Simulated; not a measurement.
# How long does r²SCAN take for Mg4TeS3?

The system is a crystal of composition Mg4TeS3. A run at the r²SCAN level (8 atoms, 4×4×4 k mesh) finished in 11 s, on 2 threads of an Arm Neoverse V2. Every run below took under a minute.

Cell: 8 atoms, space group P-43m, edges of 5.860 Å, angles of 90°, 25.16 Å³ per atom. Single points with forces, stress and bands on a path, computed with an electronic-structure code. Settings: a 4×4×4 k mesh; no spin polarisation. Each one ran with 2 threads of an Arm Neoverse V2.
- PBE (plane waves to 420 eV with PAW): 4.6 s; gap 2.06 eV, pressure 0.9 GPa, largest force 0.021 eV/Å
- r²SCAN (plane waves to 500 eV with PAW): 11 s; gap 2.53 eV, pressure 0.0 GPa, largest force 0.000 eV/Å

No ratio is drawn from the two times, since the runs differ in settings.

The r²SCAN run was launched with `dft run input.yaml --threads 2 --pin off --max-ram 3686MiB --backend cpu --events-out ev --progress --plain --runs-dir out`.

Each time is the wall time of a single run on a shared host, where other jobs can slow it. The program was a development build of December 2026, and later builds may differ in speed. Gaps are read on the k mesh, which can miss the band edges. Results belong to these settings; their convergence is not shown here.
